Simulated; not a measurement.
# C8H19Al: results and run times by method

C8H19Al has 28 atoms, and is taken here as neutral and with spin multiplicity 3, which need not be its ground state. A run at the PBE0-D4/def2-TZVP level (399 basis functions) finished in 24 s, on one NVIDIA H100 GPU and 2 threads of an AMD EPYC 7R13 (Zen 3).

Neighbour distances: Al–C 1.99 to 2.00 Å, C–C 1.53 to 1.55 Å, C–H 1.11 to 1.12 Å. Single points, computed with an electronic-structure code. Settings: def2-TZVP (399 functions); unrestricted; no search from other starts. Each run used one NVIDIA H100 GPU and 2 threads of an AMD EPYC 7R13 (Zen 3).
- PBE-D4 (started from an earlier run): 27 s; energy −558.11723 hartree
- r²SCAN-D4 (started from an earlier run): 12 s; energy −558.46284 hartree
- PBE0-D4: 24 s; energy −558.18554 hartree

No ratio to PBE-D4 is drawn for r²SCAN-D4 or PBE0-D4, because of different settings or a start from an earlier run.

The PBE0-D4 run was launched with `dft run in.yaml --threads 2 --pin off --events-out ev --progress --plain --max-ram 32768MiB --backend cuda --devices 0, --max-vram 18GiB`.

Times are wall-clock times, each measured once on a shared host, where other jobs can slow it. Other jobs may have used the GPU too. The times of the program are those of a development build of December 2026. The results hold for the settings shown, and need not be converged.
